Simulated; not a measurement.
# Timings for Li18: PBE, CCSD(T) and more

Li18 has 18 atoms, and is taken here as neutral and with spin multiplicity 1. A run at the CCSD(T)/def2-SVP level (162 basis functions) finished in 39 s, on 4 threads of an Intel Xeon 6975P-C (Granite Rapids), building on an earlier run.

Neighbour distances: Li–Li 2.71 to 3.19 Å. Single points, computed with an electronic-structure code. Settings: no search from other starts; started from an earlier run. Each run used 4 threads of an Intel Xeon 6975P-C (Granite Rapids).
- BLYP (def2-TZVP, 252 functions): 3.0 s; energy −135.31165 hartree, HOMO–LUMO gap 0.55 eV
- PBE (def2-TZVP, 252 functions; also forces): 3.2 s; energy −135.04987 hartree, HOMO–LUMO gap 0.53 eV, dipole 0.07 D
- r²SCAN (def2-TZVP, 252 functions): 5.5 s; energy −135.34299 hartree, HOMO–LUMO gap 0.60 eV
- PBE0 (def2-TZVP, 252 functions): 4.8 s; energy −135.11601 hartree, HOMO–LUMO gap 1.35 eV
- r²SCAN0 (def2-TZVP, 252 functions): 6.5 s; energy −135.32849 hartree, HOMO–LUMO gap 1.36 eV
- CCSD(T) (def2-SVP, 162 functions; no frozen orbitals): 39 s; energy −134.38188 hartree, correlation energy −0.44705 hartree

No ratio to PBE/def2-TZVP is drawn for the higher levels, since the runs differ in settings.

The CCSD(T)/def2-SVP run was launched with `dft run in.yaml --threads 4 --pin off --events-out ev --progress --plain --max-ram 8704MiB`.

Times are wall-clock times, each measured once on a host shared with other jobs, which makes it rough. The times of the program are those of a development build of December 2026. Results belong to these settings; their convergence is not shown here.
